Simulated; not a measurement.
# C6H7NO: results and run times by method

C6H7NO (SMILES Nc1cccc(O)c1) has 15 atoms, and is taken here as neutral and with spin multiplicity 3, which need not be its ground state. A run at the HSE06-D4/def2-TZVPP level (346 basis functions) finished in 28 s, on one NVIDIA H100 GPU and 2 threads of an AMD EPYC 7R13 (Zen 3). Every run below took under a minute.

Neighbour distances include: C–O 1.36 Å, C–N 1.38 Å, C–C 1.38 to 1.40 Å, O–H 0.96 Å. Single points with forces, run with an electronic-structure code. Settings: unrestricted. Hardware for each run: one NVIDIA H100 GPU and 2 threads of an AMD EPYC 7R13 (Zen 3).
- BLYP (pcseg-2, 338 functions): 13 s; energy −362.70800 hartree, dipole 1.19 D
- SVWN5 (x2c-TZVPPall, 346 functions): 20 s; energy −359.90323 hartree, dipole 1.56 D
- HSE06-D4 (def2-TZVPP, 346 functions): 28 s; energy −362.40310 hartree, dipole 1.54 D

No ratio to BLYP/pcseg-2 is drawn for HSE06-D4/def2-TZVPP, since the runs differ in settings.

The HSE06-D4/def2-TZVPP run was launched with `dft run in.yaml --threads 2 --pin off --events-out ev --progress --plain --max-ram 32768MiB --backend cuda --devices 0, --max-vram 18GiB`.

Times are wall-clock times, each measured once on a host shared with other jobs, which makes it rough. Other jobs may have used the GPU too. The times of the program are those of a development build of December 2026. Unless noted, its times include a search for a lower state from other starts. Results belong to these settings; their convergence is not shown here.
